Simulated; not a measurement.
What PBE and CCSD(T) cost for C2H5BClFSi

C2H5BClFSi (SMILES FC1([SiH2]Cl)BC1) has 11 atoms, and is taken here as neutral and with spin multiplicity 1. A run at the CCSD(T)/def2-TZVPP level (278 basis functions) finished in 4.9 min, on 4 threads of an Arm Neoverse V1. Every run below took under ten minutes.

Neighbour distances include: Si–Cl 2.06 Å, Si–C 1.86 Å, C–F 1.38 Å, C–C 1.53 Å. Single points, computed with an electronic-structure code. Hardware for each run: 4 threads of an Arm Neoverse V1.

Method     Basis                       Energy (hartree)  Correlation energy (hartree)  HOMO–LUMO gap (eV)  Dipole (D)  Wall time  Notes
PBE-D4     def2-TZVPP (278 functions)  −953.11456        –                             3.21                1.83        3.5 s      also forces
r²SCAN-D4  def2-TZVPP (278 functions)  −953.52797        –                             3.80                1.97        7.0 s      also forces
B3LYP-D4   def2-TZVPP (278 functions)  −953.74504        –                             5.14                2.06        7.5 s      also forces
PBE0-D4    def2-TZVPP (278 functions)  −953.19573        –                             5.55                –           4.4 s
ωB97X-V    def2-TZVPP (278 functions)  −953.51574        –                             10.17               –           11 s
B2PLYP     def2-TZVPP (278 functions)  −953.28222        –                             –                   –           8.5 s      14 frozen orbitals
MP2        def2-QZVPP (518 functions)  −952.37110        −1.05731                      –                   –           31 s       14 frozen orbitals
CCSD(T)    def2-TZVPP (278 functions)  −952.35436        −1.07121                      –                   –           4.9 min    14 frozen orbitals

On like hardware and at like settings, r²SCAN-D4/def2-TZVPP took about 2.0 times as long as PBE-D4/def2-TZVPP, and B3LYP-D4/def2-TZVPP about 2.2 times. No ratio to PBE-D4/def2-TZVPP is drawn for the other higher levels, since the runs differ in settings.

The CCSD(T)/def2-TZVPP run was launched with:
    dft run in.yaml --threads 4 --pin off --events-out ev --progress --plain --max-ram 10444MiB

Times are wall-clock times, each measured once on a host shared with other jobs, which makes it rough. The times of the program are those of a development build of December 2026. Unless noted, its times include a search for a lower state from other starts. Results belong to these settings; their convergence is not shown here.
